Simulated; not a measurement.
C4H16Si6 at 7 levels of theory: results, times and hardware

C4H16Si6 has 26 atoms, and is taken here as neutral and with spin multiplicity 1. A run at the RPA@PBE/def2-SVP level (244 basis functions) took 16 s, on 4 threads of an Arm Neoverse V1, building on an earlier run. Every run below took under a minute.

Neighbour distances: Si–C 1.90 Å, Si–H 1.51 Å, C–H 1.11 Å. Single points, computed with an electronic-structure code. Settings: no search from other starts. Each run used 4 threads of an Arm Neoverse V1.

Method     Basis                      Energy (hartree)  Correlation energy (hartree)  HOMO–LUMO gap (eV)  Wall time  Notes
PBE-D4     def2-SVP (244 functions)   −1897.34609       –                             6.19                8.5 s      started from an earlier run
r²SCAN-D4  def2-TZVP (442 functions)  −1898.98682       –                             6.53                36 s       started from an earlier run
HF         STO-3G (90 functions)      −1872.73987       –                             20.79               0.95 s
PBE0-D4    def2-SVP (244 functions)   −1897.56640       –                             8.21                15 s       started from an earlier run
MP2        def2-SVP (244 functions)   −1894.96112       −1.14374                      –                   11 s       34 frozen orbitals; started from an earlier run
RPA@PBE    def2-SVP (244 functions)   −1895.74338       −2.02751                      –                   16 s       34 frozen orbitals; started from an earlier run

No ratio to PBE-D4/def2-SVP is drawn for the higher levels, because of different settings or a start from an earlier run.

Another geometry was used too. Neighbour distances: Si–C 1.47 to 2.34 Å, Si–H 1.28 to 1.71 Å, C–H 0.98 to 1.31 Å. No bond of normal length joins C4H14Si6, H and H, which come within 1.83 Å. The geometry need not be a minimum. Single point, computed with an electronic-structure code. Settings: STO-3G (90 functions); no search from other starts. CCSD (34 frozen orbitals) took 2.1 s on 4 threads of an Intel Xeon 6975P-C (Granite Rapids). Result: energy −1872.68882 hartree, correlation energy −0.69572 hartree.

The RPA@PBE/def2-SVP run was launched with:
    dft run in.yaml --threads 4 --pin off --events-out ev --progress --plain --max-ram 6963MiB

Each time is the wall time of a single run on a shared host, where other jobs can slow it. The times of the program are those of a development build of December 2026. The results hold for the settings shown, and need not be converged.
